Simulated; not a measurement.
# What PBE and r²SCAN cost for C3CrO3

C3CrO3 has 7 atoms, and is taken here with a charge of −1 and with spin multiplicity 6, which need not be its ground state. A geometry optimisation at the r²SCAN/def2-TZVPD level (279 basis functions) needed 1.8 min, on 4 threads of an Intel Xeon Platinum 8259CL (Cascade Lake). Every run below took under five minutes.

Neighbour distances at the start: Cr–C 1.90 to 1.92 Å, C–O 1.14 to 1.16 Å. Geometry optimisations, computed with an electronic-structure code. Settings: def2-TZVPD (279 functions); unrestricted. Each one ran with 4 threads of an Intel Xeon Platinum 8259CL (Cascade Lake).
- PBE: 62 s; energy −1384.08875 hartree
- r²SCAN: 1.8 min; energy −1384.47686 hartree

No cost ratio is given, because of possibly different numbers of steps.

The r²SCAN run was launched with `dft run input.yaml --threads 4 --pin off --max-ram 10240MiB --backend cpu --events-out ev --progress --plain --runs-dir out`.

Times are wall-clock times, each measured once on a host shared with other jobs, which makes it rough. The program was a development build of December 2026, and later builds may differ in speed. Unless noted, its times include a search for a lower state from other starts. The results hold for the settings shown, and need not be converged.
